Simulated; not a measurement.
AlSi2H4O: results and run times by method

AlSi2H4O has 8 atoms, and is taken here as neutral and with spin multiplicity 2. A run at the CCSD(T)/def2-SVP level (88 basis functions) needed 18 s, on 1 thread of an Arm Neoverse V2. Every run below took under a minute.

Neighbour distances: Al–Si 2.34 to 2.45 Å, Si–O 1.72 Å, Al–O 1.75 Å, Si–H 1.50 to 1.52 Å. Single points, run with an electronic-structure code. Settings: def2-SVP (88 functions); unrestricted. Each one ran with 1 thread of an Arm Neoverse V2.

Method   Energy (hartree)  Correlation energy (hartree)  Wall time  Notes
PBE      −898.18827        –                             5.7 s
r²SCAN   −898.59052        –                             11 s
HF       −896.63488        –                             4.2 s
B3LYP    −898.76587        –                             5.7 s
PBE0-D4  −898.26949        –                             6.0 s
ωB97M-V  −898.61102        –                             35 s
MP2      −897.05425        −0.41938                      2.5 s      16 frozen orbitals
CCSD(T)  −897.11709        −0.48222                      18 s       16 frozen orbitals

No ratio to PBE is drawn for the higher levels, because of different settings or searches for a lower state. MP2 gives 87 % of the correlation energy of CCSD(T).

The CCSD(T) run was launched with:
    dft run in.yaml --threads 1 --pin off --max-ram 3480MiB --events-out events.jsonl --progress --plain --runs-dir runs

Times are wall-clock times, each measured once on a shared host, where other jobs can slow it. The times of the program are those of a development build of December 2026. Unless noted, its times include a search for a lower state from other starts. Results belong to these settings; their convergence is not shown here.
